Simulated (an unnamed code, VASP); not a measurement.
Cs2PbBr6 at 3 levels of theory: results, times and hardware

The system is a crystal of composition Cs2PbBr6.

Cell: 9 atoms, space group Fm-3m, edges of 7.832 Å, angles of 60°, 37.74 Å³ per atom. Single points with forces, stress and bands on a path, run with the unnamed code. Settings: a 4×4×4 k mesh; no spin polarisation. Each one ran with 2 threads of an Arm Neoverse V1.

Method  Basis        Gap (eV)  Pressure (GPa)  Largest force (eV/Å)  Wall time
PBE     PAW, 420 eV  0.43      1.0             0.159                 6.8 s
r²SCAN  PAW, 500 eV  0.65      0.0             0.004                 14 s

No ratio is drawn from the two times, since the runs differ in settings.

Another cell: 9 atoms, space group Fm-3m, edges of 7.339 Å, angles of 60°, 31.06 Å³ per atom. Single point with forces, stress and fields on a grid, computed with VASP 6.6.1. Settings: plane waves to 400 eV with PAW (Br, Cs_sv, Pb_d); a 2×2×2 k mesh; no spin polarisation; HSE06 (PRECFOCK = Fast) with 1 MPI rank on an Intel Xeon Platinum 8559C (Emerald Rapids). Result: gap 1.96 eV, pressure 8.0 GPa, largest force 1.480 eV/Å.

The forces show that the atoms are well away from equilibrium.

Each step of the HSE06 run was launched with:
    mpirun -np 1 vasp_std > vasp.out

Times are wall-clock times, each measured once on a shared host, where other jobs can slow it. The times of the unnamed code are those of a development build of December 2026. Gaps are read on the k mesh, which can miss the band edges. The results hold for the settings shown, and need not be converged.
